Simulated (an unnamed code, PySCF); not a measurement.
# How long does CCSD(T) take for C4H9AlN2?

C4H9AlN2 (SMILES C=[CH][Al]1[NH]CC[NH]1) has 16 atoms, and is taken here as neutral and with spin multiplicity 1. A run at the CCSD(T)/def2-SVP level (147 basis functions) took 28 s in the unnamed code, on 4 threads of an Arm Neoverse V1.

Neighbour distances include: Al–N 1.78 to 1.79 Å, Al–C 1.94 Å, C–N 1.46 Å, C–C 1.34 to 1.54 Å. Single points, run with the unnamed code. Each one ran with 4 threads of an Arm Neoverse V1.

| Method | Basis | Energy (hartree) | Correlation energy (hartree) | Wall time | Notes |
| --- | --- | --- | --- | --- | --- |
| MP2 | def2-TZVPP (354 functions) | −508.82105 | −1.15155 | 9.0 s | 11 frozen orbitals |
| CCSD(T) | def2-SVP (147 functions) | −508.31590 | −1.03327 | 28 s | 11 frozen orbitals |

No cost ratio is given, since the runs differ in settings.

Another geometry was used too. Neighbour distances include: Al–N 1.78 Å, Al–C 1.97 Å, C–N 1.46 Å, C–C 1.33 to 1.54 Å. NMR calculation with field gradients, computed with PySCF 2.14.0 (with in-house routines). Settings: pcSseg-1 (171 functions); density fitting; PBE0. Result: mean C shielding 88.9 ppm, mean H shielding 27.75 ppm, HOMO–LUMO gap 5.15 eV.

Neighbour distances include: Al–N 1.78 Å, Al–C 1.97 Å, C–N 1.46 Å, C–C 1.33 to 1.54 Å. Single point, run with the unnamed code. Settings: def2-SVP (147 functions); no search from other starts. r²SCAN-D4 took 2.0 s on 4 threads of an Arm Neoverse V1. Result: energy −509.33992 hartree.

The CCSD(T)/def2-SVP run was launched with `dft run input.yaml --threads 4 --pin off --max-ram 7830MiB --events-out events.jsonl --progress --plain --runs-dir runs`.

Each time is the wall time of a single run on a host shared with other jobs, which makes it rough. The unnamed code was a development build of December 2026, and later builds may differ in speed. Unless noted, its times include a search for a lower state from other starts. The results hold for the settings shown, and need not be converged.
